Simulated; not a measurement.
# The cost of calculations on CH6N2Se

CH6N2Se (SMILES CN[Se]N) has 10 atoms, and is taken here as neutral and with spin multiplicity 1. A run at the r²SCAN-D4/def2-SVP level (104 basis functions) needed 1.8 s, on 2 threads of an Arm Neoverse V2.

Neighbour distances: N–Se 1.85 Å, C–N 1.45 Å, N–H 1.01 to 1.02 Å, C–H 1.09 to 1.10 Å. Single points, run with an electronic-structure code. Each run used 2 threads of an Arm Neoverse V2.

| Method | Basis | Energy (hartree) | Wall time | Notes |
| --- | --- | --- | --- | --- |
| r²SCAN-D4 | def2-SVP (104 functions) | −2552.23289 | 1.8 s | no search from other starts |
| HF | STO-3G (39 functions) | −2521.88889 | 0.16 s |  |

No ratio is drawn from the two times, since the runs differ in settings.

The r²SCAN-D4/def2-SVP run was launched with `dft run input.yaml --threads 2 --pin off --max-ram 4350MiB --events-out events.jsonl --progress --plain --runs-dir runs`.

Each time is the wall time of a single run on a shared host, where other jobs can slow it. The times of the program are those of a development build of December 2026. Unless noted, its times include a search for a lower state from other starts. The results hold for the settings shown, and need not be converged.
